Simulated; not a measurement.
# The cost of calculations on P3Se

P3Se has 4 atoms, and is taken here as neutral and with spin multiplicity 4, which need not be its ground state. A run at the CCSD(T)/def2-TZVP level (159 basis functions) took 24 s, on 4 threads of an Arm Neoverse V2, building on an earlier run.

Neighbour distances: P–Se 2.31 Å, P–P 2.24 Å. Single points, run with an electronic-structure code. Settings: def2-TZVP (159 functions); unrestricted; no search from other starts; started from an earlier run. Each run used 4 threads of an Arm Neoverse V2.

| Method | Energy (hartree) | Correlation energy (hartree) | Wall time | Notes |
| --- | --- | --- | --- | --- |
| PBE-D4 | −3424.80316 | – | 2.0 s |  |
| revPBE-D4 | −3425.25083 | – | 2.0 s |  |
| r²SCAN-D4 | −3425.52777 | – | 5.5 s |  |
| BHLYP-D4 | −3425.59435 | – | 4.2 s |  |
| PBE0-D4 | −3424.95137 | – | 3.4 s |  |
| r²SCAN0-D4 | −3425.50256 | – | 6.5 s |  |
| PBE-QIDH | −3424.35163 | – | 5.5 s | 24 frozen orbitals |
| RPA@PBE | −3423.05931 | −1.05990 | 3.1 s | 24 frozen orbitals |
| CCSD(T) | −3422.78322 | −0.71393 | 24 s | 24 frozen orbitals |

No ratio to PBE-D4 is drawn for the higher levels, because of different settings or a start from an earlier run.

The CCSD(T) run was launched with `dft run in.yaml --threads 4 --pin off --events-out ev --progress --plain --max-ram 3916MiB`.

Each time is the wall time of a single run on a host shared with other jobs, which makes it rough. The program was a development build of December 2026, and later builds may differ in speed. Results belong to these settings; their convergence is not shown here.
